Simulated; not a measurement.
# AlSi2NH6S at 8 levels of theory: results, times and hardware

AlSi2NH6S (SMILES [NH2][AlH][SiH]1[SiH2]S1) has 11 atoms, and is taken here as neutral and with spin multiplicity 1. A run at the CCSD(T)/def2-TZVPP level (283 basis functions) took 3.1 min, on 4 threads of an Arm Neoverse V1. Every run below took under five minutes.

Neighbour distances include: Si–S 2.14 to 2.19 Å, Si–Si 2.26 Å, Al–Si 2.43 Å, Al–N 1.76 Å. Single points, run with an electronic-structure code. Each one ran with 4 threads of an Arm Neoverse V1.

| Method | Basis | Energy (hartree) | Correlation energy (hartree) | HOMO–LUMO gap (eV) | Dipole (D) | Wall time | Notes |
| --- | --- | --- | --- | --- | --- | --- | --- |
| PBE-D4 | def2-TZVPP (283 functions) | −1277.43855 | – | 3.57 | 1.50 | 3.6 s | also forces |
| r²SCAN-D4 | def2-TZVPP (283 functions) | −1277.97107 | – | 3.97 | 1.53 | 7.5 s | also forces |
| B3LYP-D4 | def2-TZVPP (283 functions) | −1278.20351 | – | 4.93 | 1.60 | 8.0 s | also forces |
| PBE0-D4 | def2-TZVPP (283 functions) | −1277.55329 | – | 5.30 | – | 5.5 s |  |
| ωB97X-V | def2-TZVPP (283 functions) | −1277.89182 | – | 9.31 | – | 12 s |  |
| B2PLYP | def2-TZVPP (283 functions) | −1277.56912 | – | – | – | 8.5 s | 21 frozen orbitals |
| MP2 | def2-QZVPP (517 functions) | −1276.18757 | −0.76015 | – | – | 30 s | 21 frozen orbitals |
| CCSD(T) | def2-TZVPP (283 functions) | −1276.18801 | −0.79885 | – | – | 3.1 min | 21 frozen orbitals |

At the same numerical settings on the same kind of machine, r²SCAN-D4/def2-TZVPP took about 2.1 times as long as PBE-D4/def2-TZVPP, and B3LYP-D4/def2-TZVPP about 2.2 times. No ratio to PBE-D4/def2-TZVPP is drawn for the other higher levels, since the runs differ in settings.

The CCSD(T)/def2-TZVPP run was launched with `dft run in.yaml --threads 4 --pin off --events-out ev --progress --plain --max-ram 10444MiB`.

Times are wall-clock times, each measured once on a shared host, where other jobs can slow it. The times of the program are those of a development build of December 2026. Unless noted, its times include a search for a lower state from other starts. The results hold for the settings shown, and need not be converged.
